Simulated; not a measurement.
# The cost of calculations on C2H5N3O

C2H5N3O (SMILES NC(N)=NC=O) has 11 atoms, and is taken here as neutral and with spin multiplicity 1. A run at the CCSD(T)/def2-TZVPP level (256 basis functions) took 4.4 min, on 4 threads of an AMD EPYC 7R43 (Zen 3). Every run below took under five minutes.

Neighbour distances: C–O 1.23 Å, C–N 1.32 to 1.35 Å, N–H 1.00 to 1.02 Å, C–H 1.10 Å. Single points, computed with an electronic-structure code. Each run used 4 threads of an AMD EPYC 7R43 (Zen 3).

| Method | Basis | Energy (hartree) | Correlation energy (hartree) | HOMO–LUMO gap (eV) | Dipole (D) | Wall time | Notes |
| --- | --- | --- | --- | --- | --- | --- | --- |
| BLYP-D4 | def2-TZVPP (256 functions) | −318.79127 | – | 4.12 | – | 2.4 s |  |
| revPBE-D4 | def2-TZVPP (256 functions) | −318.79406 | – | 4.11 | – | 2.3 s |  |
| B97M-V | def2-TZVPP (256 functions) | −318.80740 | – | 4.86 | – | 8.5 s |  |
| r²SCAN-D4 | def2-TZVPP (256 functions) | −318.69016 | – | 4.60 | 5.08 | 5.5 s | also forces |
| CAM-B3LYP-D4 | def2-TZVPP (256 functions) | −318.72861 | – | 9.27 | – | 4.0 s |  |
| HSE06-D4 | def2-TZVPP (256 functions) | −318.48883 | – | 5.90 | – | 4.2 s |  |
| PBE0-D4 | def2-TZVPP (256 functions) | −318.50497 | – | 6.69 | – | 3.1 s |  |
| B2PLYP | def2-TZVPP (256 functions) | −318.61457 | – | – | – | 7.5 s | 6 frozen orbitals |
| MP2 | def2-QZVPP (492 functions) | −318.26495 | −1.24011 | – | – | 30 s | 6 frozen orbitals |
| RPA@PBE | def2-TZVPP (256 functions) | −318.73580 | −1.79813 | – | – | 9.5 s | 6 frozen orbitals |
| CCSD(T) | def2-TZVPP (256 functions) | −318.23684 | −1.22633 | – | – | 4.4 min | 6 frozen orbitals |

With matching settings and hardware, B2PLYP/def2-TZVPP took about 3.2 times as long as BLYP-D4/def2-TZVPP, RPA@PBE/def2-TZVPP about 4.0 times and CCSD(T)/def2-TZVPP about 110 times. No ratio to BLYP-D4/def2-TZVPP is drawn for r²SCAN-D4/def2-TZVPP or MP2/def2-QZVPP, since the runs differ in settings.

The CCSD(T)/def2-TZVPP run was launched with `dft run in.yaml --threads 4 --pin off --events-out ev --progress --plain --max-ram 10444MiB`.

Times are wall-clock times, each measured once on a host shared with other jobs, which makes it rough. The program was a development build of December 2026, and later builds may differ in speed. Unless noted, its times include a search for a lower state from other starts. The results hold for the settings shown, and need not be converged.
